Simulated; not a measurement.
# Si4H4O: results and run times by method

Si4H4O (SMILES O=[Si]=[Si]=[SiH][SiH3]) has 9 atoms, and is taken here as neutral and with spin multiplicity 1. A run at the r²SCAN-D4/def2-SVP level (106 basis functions) finished in 1.1 s, on 2 threads of an Intel Xeon 6975P-C (Granite Rapids). Every run below took under ten seconds.

Neighbour distances: Si–Si 2.22 to 2.29 Å, Si–O 1.51 Å, Si–H 1.47 to 1.49 Å. Single points, computed with an electronic-structure code. Each one ran with 2 threads of an Intel Xeon 6975P-C (Granite Rapids).
- r²SCAN-D4 (def2-SVP, 106 functions; no search from other starts): 1.1 s; energy −1234.96580 hartree, HOMO–LUMO gap 2.15 eV
- HF (STO-3G, 45 functions): 0.22 s; energy −1218.38767 hartree

No ratio is drawn from the two times, since the runs differ in settings.

The r²SCAN-D4/def2-SVP run was launched with `dft run input.yaml --threads 2 --pin off --max-ram 4350MiB --events-out events.jsonl --progress --plain --runs-dir runs`.

Times are wall-clock times, each measured once on a host shared with other jobs, which makes it rough. The times of the program are those of a development build of December 2026. Unless noted, its times include a search for a lower state from other starts. Results belong to these settings; their convergence is not shown here.
